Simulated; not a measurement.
# HfCl3 at 7 levels of theory: results, times and hardware

HfCl3 has 4 atoms, and is taken here as neutral and with spin multiplicity 6, which need not be its ground state. A run at the B2PLYP/def2-SVP level (86 basis functions) needed 4.2 min, on 1 thread of an AMD EPYC 7R13 (Zen 3).

Neighbour distances: Hf–Cl 2.34 to 2.54 Å. Single points, computed with an electronic-structure code. Settings: def2-SVP (86 functions); unrestricted; core potential. Each run used 1 thread of an AMD EPYC 7R13 (Zen 3).

| Method | Energy (hartree) | Dipole (D) | Wall time | Notes |
| --- | --- | --- | --- | --- |
| PBE | −1427.48289 | – | 1.7 min |  |
| r²SCAN | −1427.96242 | 1.41 | 4.4 min | also forces |
| HF | −1425.39452 | – | 43 s |  |
| B3LYP | −1428.06515 | – | 81 s |  |
| BHLYP | −1427.88612 | – | 79 s |  |
| PBE0 | −1427.54060 | 0.92 | 95 s | also forces |
| B2PLYP | −1427.36309 | – | 4.2 min | 19 frozen orbitals |

No ratio to PBE is drawn for the higher levels, because of different settings or searches for a lower state.

The B2PLYP run was launched with `dft run in.yaml --threads 1 --pin off --events-out ev --progress --plain --max-ram 2816MiB --backend cpu`.

Each time is the wall time of a single run on a shared host, where other jobs can slow it. The program was a development build of December 2026, and later builds may differ in speed. Unless noted, its times include a search for a lower state from other starts. Results belong to these settings; their convergence is not shown here.
